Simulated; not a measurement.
# CH9GeN3: results and run times by method

CH9GeN3 (SMILES [CH3][Ge]([NH2])([NH2])[NH2]) has 14 atoms, and is taken here as neutral and with spin multiplicity 1. A run at the CCSD(T)/def2-TZVPP level (298 basis functions) needed 9.5 s, on one NVIDIA H100 GPU and 2 threads of an AMD EPYC 7R13 (Zen 3). Every run below took under a minute.

Neighbour distances: Ge–N 1.83 to 1.84 Å, Ge–C 1.95 Å, N–H 1.01 Å, C–H 1.09 Å. Single points, computed with an electronic-structure code. Each run used one NVIDIA H100 GPU and 2 threads of an AMD EPYC 7R13 (Zen 3).

| Method | Basis | Energy (hartree) | Correlation energy (hartree) | HOMO–LUMO gap (eV) | Dipole (D) | Wall time | Notes |
| --- | --- | --- | --- | --- | --- | --- | --- |
| PBE-D4 | def2-TZVPP (298 functions) | −2284.36718 | – | 5.29 | 1.25 | 8.0 s | also forces |
| r²SCAN-D4 | def2-TZVPP (298 functions) | −2284.81362 | – | 6.28 | 1.30 | 8.5 s | also forces |
| PBE0-D4 | def2-TZVPP (298 functions) | −2284.44146 | – | 7.57 | – | 8.0 s |  |
| ωB97M-V | def2-TZVPP (298 functions) | −2284.72802 | – | 11.34 | 1.35 | 7.0 s | also forces |
| ωB97X-V | def2-TZVPP (298 functions) | −2284.68517 | – | 11.87 | – | 9.0 s |  |
| B2PLYP | def2-TZVPP (298 functions) | −2284.40061 | – | – | – | 6.5 s | 13 frozen orbitals |
| MP2 | def2-QZVPP (587 functions) | −2283.44026 | −1.40960 | – | – | 8.0 s | 13 frozen orbitals |
| CCSD(T) | def2-TZVPP (298 functions) | −2283.14227 | −1.16381 | – | – | 9.5 s | 13 frozen orbitals |

No ratio to PBE-D4/def2-TZVPP is drawn for the higher levels, because of different settings or a GPU on a shared host.

Neighbour distances: Ge–N 1.83 to 1.84 Å, Ge–C 1.95 Å, N–H 1.01 Å, C–H 1.09 Å. Single points, computed with an electronic-structure code. Settings: def2-TZVPP (298 functions). Each run used 4 threads of an Arm Neoverse V2.

| Method | Energy (hartree) | Correlation energy (hartree) | HOMO–LUMO gap (eV) | Wall time | Notes |
| --- | --- | --- | --- | --- | --- |
| BLYP-D4 | −2284.92573 | – | 4.89 | 3.5 s |  |
| RPA@PBE | −2283.64022 | −1.72744 | – | 12 s | 13 frozen orbitals |

At the same numerical settings on the same kind of machine, RPA@PBE took about 3.3 times as long as BLYP-D4.

The CCSD(T)/def2-TZVPP run was launched with `dft run in.yaml --threads 2 --pin off --events-out ev --progress --plain --max-ram 32768MiB --backend cuda --devices 0, --max-vram 18GiB`.

Each time is the wall time of a single run on a host shared with other jobs, which makes it rough. Other jobs may have used the GPU too. The times of the program are those of a development build of December 2026. Unless noted, its times include a search for a lower state from other starts. Results belong to these settings; their convergence is not shown here.
